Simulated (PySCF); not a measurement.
C3H13BOPSi at 2 levels of theory: results, times and hardware

C3H13BOPSi (SMILES COCB(C)[PH2+][SiH3]) has 20 atoms, and is taken here with a charge of +1 and with spin multiplicity 1. A TDDFT calculation at the PBE0/def2-SVPD level (255 basis functions) finished in 49 s in PySCF, on 1 thread of an Arm Neoverse V2. Every run below took under a minute.

Neighbour distances include: Si–P 2.29 Å, B–P 1.91 Å, C–O 1.42 to 1.43 Å, B–C 1.55 to 1.57 Å. TDDFT calculations with polarisability, computed with PySCF 2.14.0 (with in-house routines). Settings: def2-SVPD (255 functions); density fitting. Hardware for each run: 1 thread of an Arm Neoverse V2.

Method    Lowest singlet excitation (eV)  HOMO–LUMO gap (eV)  Wall time  Notes
PBE0      4.14                            5.35                49 s       6 singlets and 2 triplets; also fields on a grid
mPW1PW91  4.19                            5.39                28 s       3 singlets; Tamm–Dancoff

No ratio is drawn from the two times, since the runs differ in settings.

Each time is the wall time of a single run on a host shared with other jobs, which makes it rough. Results belong to these settings; their convergence is not shown here.
